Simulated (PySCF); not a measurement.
# Timings for C4H7FS: CAM-B3LYP and PBE0

C4H7FS has 13 atoms, and is taken here as neutral and with spin multiplicity 1. An NMR calculation at the PBE0/pcSseg-1 level (144 basis functions) took 52 s in PySCF, on 1 thread of an Intel Xeon at 2.5 GHz. Every run below took under five minutes.

Neighbour distances: C–S 1.76 to 1.78 Å, C–F 1.36 Å, C–C 1.50 to 1.53 Å, C–H 1.05 to 1.22 Å. No bond of normal length joins C4H6FS and H, which come within 1.36 Å. TDDFT calculation with polarisability and fields on a grid, computed with PySCF 2.14.0 (with in-house routines). Settings: def2-SVPD (186 functions); density fitting. CAM-B3LYP (5 singlets and 2 triplets) took 75 s on 1 thread of an Intel Xeon at 2.5 GHz. Result: lowest singlet excitation 4.95 eV, HOMO–LUMO gap 8.97 eV.

The geometry is the same as above. NMR calculation with field gradients and fields on a grid, run with PySCF 2.14.0 (with in-house routines). Settings: pcSseg-1 (144 functions); density fitting. PBE0 took 52 s on 1 thread of an Intel Xeon at 2.5 GHz. Result: mean C shielding 131.7 ppm, mean H shielding 26.44 ppm, HOMO–LUMO gap 6.91 eV.

Each time is the wall time of a single run on a shared host, where other jobs can slow it. Results belong to these settings; their convergence is not shown here.
